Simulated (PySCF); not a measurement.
C4H8N2O2SSi: results and run times by method

C4H8N2O2SSi (SMILES CS(=O)(=O)c1cncn1[SiH3]) has 18 atoms, and is taken here as neutral and with spin multiplicity 1. An NMR calculation at the PBE0/pcSseg-1 level (224 basis functions) finished in 51 s in PySCF, on 1 thread of an Arm Neoverse V1. Every run below took under five minutes.

Neighbour distances include: S–O 1.45 to 1.47 Å, C–S 1.74 to 1.78 Å, Si–N 1.81 Å, C–N 1.31 to 1.38 Å. NMR calculations, computed with PySCF 2.14.0 (with in-house routines). Settings: pcSseg-1 (224 functions); density fitting. Each run used 1 thread of an Arm Neoverse V1.

Method  Mean C shielding (ppm)  Mean H shielding (ppm)  HOMO–LUMO gap (eV)  Wall time  Notes
KT3     72.4                    26.60                   4.73                70 s
PBE0    64.6                    26.43                   6.70                51 s       also field gradients

No cost ratio is given, since the runs differ in settings.

Each time is the wall time of a single run on a shared host, where other jobs can slow it. Results belong to these settings; their convergence is not shown here.
